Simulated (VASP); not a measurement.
# The cost of calculations on RuNi3N3

The system is a crystal of composition RuNi3N3. A run at the r²SCAN level (7 atoms, 6×6×10 k mesh) needed 8.3 min in VASP, with 1 MPI rank on an Intel Xeon. Every run below took under ten minutes.

Cell: 7 atoms, space group P-62m, edges of 5.438, 5.438 and 3.527 Å, angles of 90°, 90° and 120°, 12.90 Å³ per atom. Single points with forces, stress and fields on a grid, computed with VASP 6.6.1. Settings: a 6×6×10 k mesh; no spin polarisation.
- PBE (plane waves to 600 eV with PAW (N, Ni, Ru_pv)): 5.3 min with 1 MPI rank on an AMD EPYC (Zen 3); no gap, pressure 0.2 GPa, largest force 0.010 eV/Å
- r²SCAN (plane waves to 660 eV with PAW (N, Ni, Ru_pv)): 8.3 min with 1 MPI rank on an Intel Xeon; no gap, pressure −3.8 GPa, largest force 0.189 eV/Å

No cost ratio is given, since the runs differ in hardware and settings. The time of r²SCAN includes a first step with PBE, which took 2.4 min.

Each step of the r²SCAN run was launched with `mpirun -np 1 vasp_std > vasp.out`.

Times are wall-clock times, each measured once on a shared host, where other jobs can slow it. Results belong to these settings; their convergence is not shown here.
